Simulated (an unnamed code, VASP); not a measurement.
# Ag8Cl8: PBEsol and HSE06

The system is a slab of composition Ag8Cl8. A run at the HSE06 level (16 atoms, 4×4×1 k mesh) finished in 24 s in the unnamed code, on one NVIDIA GB300 GPU and 8 threads of an Arm Neoverse V2.

Cell: 16 atoms, edges of 3.852, 3.852 and 32.067 Å, angles of 90°. Single point with forces, populations and analysis of states, run with the unnamed code. Settings: plane waves to 420 eV with PAW; a 4×4×1 k mesh; no spin polarisation. HSE06 took 24 s on one NVIDIA GB300 GPU and 8 threads of an Arm Neoverse V2. Result: gap 2.45 eV, largest force 0.214 eV/Å.

The cell is the same as above. Single point with forces and stress, computed with VASP 6.6.1. Settings: plane waves to 520 eV with PAW (Ag, Cl); a 6×6×1 k mesh; no spin polarisation. Result: gap 0.80 eV, largest force 0.029 eV/Å.

A busy host probably lengthened the run of PBEsol.

The HSE06 run was launched with `dft run in.yaml --threads 8 --pin off --max-ram 118750MiB --runs-dir r --events-out ev --progress --plain --backend cuda --devices 0,`.

Each time is the wall time of a single run on a shared host, where other jobs can slow it. Other jobs may have used the GPU too. The times of the unnamed code are those of a development build of December 2026. Gaps lie between the cell's highest filled and lowest empty level on the k mesh. The results hold for the settings shown, and need not be converged.
